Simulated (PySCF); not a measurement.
# CH5FO3Si2 at 5 levels of theory: results, times and hardware

CH5FO3Si2 (SMILES O=C(O[SiH2]F)[SiH2]O) has 12 atoms, and is taken here as neutral and with spin multiplicity 1. An NMR calculation at the CAM-B3LYP/pcSseg-1 level (158 basis functions) needed 22 s in PySCF, on 1 thread of an Arm Neoverse V1. Every run below took under a minute.

Neighbour distances include: Si–F 1.61 Å, Si–O 1.66 to 1.72 Å, Si–C 1.92 Å, C–O 1.22 to 1.33 Å. NMR calculations, computed with PySCF 2.14.0 (with in-house routines). Settings: pcSseg-1 (158 functions); density fitting. Each run used 1 thread of an Arm Neoverse V1.
- LDA: 19 s; mean C shielding −18.4 ppm, mean H shielding 25.90 ppm, HOMO–LUMO gap 4.71 eV
- OPBE: 23 s; mean C shielding 1.7 ppm, mean H shielding 26.59 ppm, HOMO–LUMO gap 4.81 eV
- CAM-B3LYP: 22 s; mean C shielding −19.2 ppm, mean H shielding 26.82 ppm, HOMO–LUMO gap 10.00 eV
- WP04: 16 s; mean C shielding −26.5 ppm, mean H shielding 27.49 ppm, HOMO–LUMO gap 6.22 eV
- ωB97X-D: 22 s; mean C shielding −13.2 ppm, mean H shielding 26.88 ppm, HOMO–LUMO gap 11.13 eV

At the same numerical settings on the same kind of machine, ωB97X-D took about 1.2 times as long as LDA.

Times are wall-clock times, each measured once on a shared host, where other jobs can slow it. The results hold for the settings shown, and need not be converged.
